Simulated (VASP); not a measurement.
What PBEsol and HSE06 cost for BaZrO3

The system is a periodic cell of composition BaZrO3. A run at the HSE06 level (40 atoms, 1×1×1 k mesh) took 19 min in VASP, with 1 MPI rank on an AMD EPYC 7R43 (Zen 3).

Cell: 40 atoms, edges of 8.355 Å, angles of 90°, 14.58 Å³ per atom. Single points with forces and stress, run with VASP 6.6.1. Settings: plane waves to 520 eV with PAW (Ba_sv, O, Zr_sv); no spin polarisation.

Method  k mesh         Gap (eV)  Pressure (GPa)  Largest force (eV/Å)  Wall time  Hardware                           Notes
PBEsol  1×1×1 shifted  4.02      1.2             0.032                 26 min     1 MPI rank, AMD EPYC 7R13 (Zen 3)  symmetry off
HSE06   1×1×1          4.64      3.8             0.053                 19 min     1 MPI rank, AMD EPYC 7R43 (Zen 3)  PRECFOCK = Fast

No cost ratio is given, since the runs differ in hardware and settings. The time of HSE06 includes a first step with PBE, which took 4.0 min. A busy host probably lengthened the run of HSE06.

Each step of the HSE06 run was launched with:
    mpirun -np 1 vasp_gam > vasp.out

Times are wall-clock times, each measured once on a shared host, where other jobs can slow it. Gaps are read on the k mesh, which can miss the band edges. The 1×1×1 mesh is coarse, and a denser one would cost more. The results hold for the settings shown, and need not be converged.
